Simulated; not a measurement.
# What PBE and r²SCAN cost for Sc2Ga3N3

The system is a crystal of composition Sc2Ga3N3. A run at the r²SCAN level (8 atoms, 12×12×4 k mesh) finished in 22 s, on 1 thread of an AMD EPYC 9R45 (Zen 5). Every run below took under a minute.

Cell: 8 atoms, space group P-3m1, edges of 3.313, 3.313 and 12.120 Å, angles of 90°, 90° and 120°, 14.40 Å³ per atom. Single points with forces and stress, run with an electronic-structure code. Settings: no spin polarisation. Each one ran with 1 thread of an AMD EPYC 9R45 (Zen 5).
- PBE (plane waves to 420 eV with PAW; 6×6×2 mesh): 2.4 s; no gap, pressure 0.1 GPa, largest force 0.074 eV/Å
- r²SCAN (plane waves to 500 eV with PAW; 12×12×4 mesh): 22 s; no gap, pressure −2.7 GPa, largest force 0.444 eV/Å

No ratio is drawn from the two times, since the runs differ in settings.

The r²SCAN run was launched with `dft run input.yaml --threads 1 --pin off --max-ram 2560MiB --backend cpu --events-out ev --progress --plain --runs-dir out`.

Times are wall-clock times, each measured once on a shared host, where other jobs can slow it. The program was a development build of December 2026, and later builds may differ in speed. Results belong to these settings; their convergence is not shown here.
